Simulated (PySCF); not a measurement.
# C2H5O2S: results and run times by method

C2H5O2S (SMILES C[S+](O)C=O) has 10 atoms, and is taken here with a charge of +1 and with spin multiplicity 1. A run at the B3LYP-D3(BJ)/def2-TZVP level (191 basis functions) finished in 11 s in PySCF, on 1 thread of an Arm Neoverse N1. Every run below took under a minute.

Neighbour distances include: S–O 1.59 Å, C–S 1.80 to 1.92 Å, C–O 1.17 Å, O–H 0.99 Å. Single points, computed with PySCF 2.14.0 (with in-house routines). Settings: def2-TZVP (191 functions); density fitting. Hardware for each run: 1 thread of an Arm Neoverse N1.
- B3LYP-D3(BJ): 11 s; energy −627.68017 hartree, HOMO–LUMO gap 6.20 eV
- PBE0-D3(BJ): 11 s; energy −627.26145 hartree, HOMO–LUMO gap 6.68 eV

Each time is the wall time of a single run on a shared host, where other jobs can slow it. Results belong to these settings; their convergence is not shown here.
